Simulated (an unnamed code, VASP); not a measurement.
# The cost of calculations on LuAg3P2

The system is a crystal of composition LuAg3P2. A relaxation of cell and atoms at the r²SCAN+rVV10 level (6 atoms, 6×6×6 k mesh) needed 54 min in VASP, with 1 MPI rank on an AMD EPYC (Zen 5).

Starting cell: 6 atoms, space group P6/mmm, edges of 5.457, 5.457 and 4.179 Å, angles of 90°, 90° and 120°, 17.96 Å³ per atom. Relaxation of cell and atoms, computed with VASP 6.6.1. Settings: plane waves to 660 eV with PAW (Ag, Lu, P); a 6×6×6 k mesh; no spin polarisation. r²SCAN+rVV10 took 54 min with 1 MPI rank on an AMD EPYC (Zen 5). Result: relaxed volume 18.37 Å³/atom, no gap.

The time of r²SCAN+rVV10 includes a first relaxation with PBE, which took 7.6 min.

Starting cell: 6 atoms, space group P6/mmm, edges of 6.304, 6.304 and 3.800 Å, angles of 90°, 90° and 120°, 21.79 Å³ per atom. Relaxation of cell and atoms, run with the unnamed code. Further output: fields on a grid. Settings: plane waves to 420 eV with PAW; a 6×6×6 k mesh; no spin polarisation; PBEsol. Result: relaxed volume 17.96 Å³/atom, no gap.

Each step of the r²SCAN+rVV10 run was launched with `mpirun -np 1 vasp_std > vasp.out`.

Times are wall-clock times, each measured once on a shared host, where other jobs can slow it. The results hold for the settings shown, and need not be converged.
